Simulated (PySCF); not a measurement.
Timings for C6H13N: PBE0 and B3LYP

C6H13N (SMILES CNCC1CCC1) has 20 atoms, and is taken here as neutral and with spin multiplicity 1. An NMR calculation at the B3LYP/pcSseg-1 level (184 basis functions) finished in 24 s in PySCF, on 1 thread of an Arm Neoverse V1. Every run below took under a minute.

Neighbour distances: C–N 1.45 Å, C–C 1.52 to 1.54 Å, N–H 1.02 Å, C–H 1.09 to 1.11 Å. NMR calculations, computed with PySCF 2.14.0 (with in-house routines). Settings: pcSseg-1 (184 functions); density fitting. Each run used 1 thread of an Arm Neoverse V1.

Method  Mean C shielding (ppm)  Mean H shielding (ppm)  HOMO–LUMO gap (eV)  Wall time  Notes
B3LYP   145.4                   29.72                   7.44                24 s       continuum solvent, dichloromethane
PBE0    151.5                   29.68                   7.81                25 s       also field gradients

No ratio is drawn from the two times, since the runs differ in settings.

Times are wall-clock times, each measured once on a host shared with other jobs, which makes it rough. The results hold for the settings shown, and need not be converged.
